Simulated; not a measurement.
# How long does CCSD(T) take for SbPH6?

SbPH6 (SMILES P.[SbH3]) has 8 atoms, and is taken here as neutral and with spin multiplicity 1. A run at the CCSD(T)/def2-TZVPPD level (206 basis functions) needed 14 s, on 4 threads of an Intel Xeon 6975P-C (Granite Rapids). Every run below took under a minute.

Neighbour distances: Sb–H 1.71 Å, P–H 1.42 Å. No bond of normal length joins PH3 and SbH3, which come within 3.72 Å. Single points, run with an electronic-structure code. Settings: core potential. Hardware for each run: 4 threads of an Intel Xeon 6975P-C (Granite Rapids).

| Method | Basis | Energy (hartree) | Correlation energy (hartree) | HOMO–LUMO gap (eV) | Wall time | Notes |
| --- | --- | --- | --- | --- | --- | --- |
| BLYP-D4 | def2-TZVPPD (206 functions) | −585.12670 | – | – | 0.85 s |  |
| PBE-D4 | def2-TZVPPD (206 functions) | −585.00619 | – | – | 0.75 s |  |
| B97M-V | def2-TZVPPD (206 functions) | −585.09692 | – | – | 2.5 s |  |
| r²SCAN-D4 | def2-TZVPPD (206 functions) | −585.24343 | – | – | 1.2 s |  |
| B3LYP-D4 | def2-TZVPPD (206 functions) | −585.30372 | – | – | 1.0 s |  |
| PBE0-D4 | def2-TZVPPD (206 functions) | −585.05298 | – | 7.02 | 0.90 s |  |
| ωB97M-V | def2-TZVPPD (206 functions) | −585.09345 | – | – | 2.5 s |  |
| B2PLYP | def2-TZVPPD (206 functions) | −584.83808 | – | – | 1.8 s | 9 frozen orbitals |
| MP2 | def2-QZVPPD (362 functions) | −584.27046 | −0.79525 | – | 4.8 s | 9 frozen orbitals |
| CCSD(T) | def2-TZVPPD (206 functions) | −584.06395 | −0.60070 | – | 14 s | 9 frozen orbitals |

On like hardware and at like settings, ωB97M-V/def2-TZVPPD took about as long as B97M-V/def2-TZVPPD, B2PLYP/def2-TZVPPD about 0.72 times as long and CCSD(T)/def2-TZVPPD about 5.6 times as long. A ratio under one can come from fewer iterations or a quieter host. No ratio to B97M-V/def2-TZVPPD is drawn for PBE0-D4/def2-TZVPPD or MP2/def2-QZVPPD, because of different settings or a very short run.

The CCSD(T)/def2-TZVPPD run was launched with `dft run in.yaml --threads 4 --pin off --events-out ev --progress --plain --max-ram 9574MiB`.

Each time is the wall time of a single run on a shared host, where other jobs can slow it. The program was a development build of December 2026, and later builds may differ in speed. Unless noted, its times include a search for a lower state from other starts. The results hold for the settings shown, and need not be converged.
